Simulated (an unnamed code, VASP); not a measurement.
# Timings for PtHg2S4: PBEsol and r²SCAN

The system is a crystal of composition PtHg2S4. A relaxation of cell and atoms at the r²SCAN+rVV10 level (7 atoms, 6×6×6 k mesh) finished in 2.1 min in the unnamed code, on 4 threads of an Arm Neoverse V1.

Starting cell: 7 atoms, space group I-42m, edges of 6.038 Å, angles of 121.9°, 121.9° and 86.8°, 21.56 Å³ per atom. Relaxation of cell and atoms, computed with the unnamed code. Further output: fields on a grid. Settings: plane waves to 500 eV with PAW; a 6×6×6 k mesh; no spin polarisation. r²SCAN+rVV10 took 2.1 min on 4 threads of an Arm Neoverse V1. Result: relaxed volume 22.06 Å³/atom, no gap.

The cell is the same as at the start above. Single point with forces and stress, run with VASP 6.6.1. Settings: plane waves to 500 eV with PAW (Hg, Pt, S); a 6×6×6 k mesh; no spin polarisation; PBEsol. Result: no gap, pressure 0.2 GPa, largest force 0.040 eV/Å.

The r²SCAN+rVV10 run was launched with `dft run input.yaml --threads 4 --pin off --max-ram 4608MiB --backend cpu --events-out ev --progress --plain --runs-dir out`.

Times are wall-clock times, each measured once on a host shared with other jobs, which makes it rough. The times of the unnamed code are those of a development build of December 2026. The results hold for the settings shown, and need not be converged.
